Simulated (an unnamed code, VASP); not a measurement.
# Timings for RbLaTa2O7: PBE and r²SCAN

The system is a periodic cell of composition RbLaTa2O7. A run at the r²SCAN level (22 atoms, 2×2×1 k mesh) took 13 min in VASP, with 1 MPI rank on an AMD EPYC 9R45 (Zen 5).

Starting cell: 22 atoms, space group P1, edges of 5.525, 5.525 and 11.515 Å, angles of 90°, 15.98 Å³ per atom. Relaxation of the atoms, run with the unnamed code. Settings: plane waves to 420 eV with PAW; a 2×2×2 k mesh; no spin polarisation; PBE+U (U = 7 eV on O). Result: gap 3.62 eV.

Another cell: 22 atoms, space group P1, edges of 5.585, 5.585 and 11.428 Å, angles of 90°, 16.20 Å³ per atom. Single point with forces and stress, computed with VASP 6.6.1. Settings: plane waves to 520 eV with PAW (La, O, Rb_sv, Ta_pv); a 2×2×1 k mesh; no spin polarisation. r²SCAN took 13 min with 1 MPI rank on an AMD EPYC 9R45 (Zen 5). Result: gap 2.84 eV, pressure −0.2 GPa, largest force 4.622 eV/Å.

The forces show that the atoms are well away from equilibrium. The time of r²SCAN includes a first step with PBE, which took 3.6 min.

Each step of the r²SCAN run was launched with `mpirun -np 1 vasp_std > vasp.out`.

Each time is the wall time of a single run on a shared host, where other jobs can slow it. The unnamed code was a development build of December 2026. Gaps are read on the k mesh, which can miss the band edges. The results hold for the settings shown, and need not be converged.
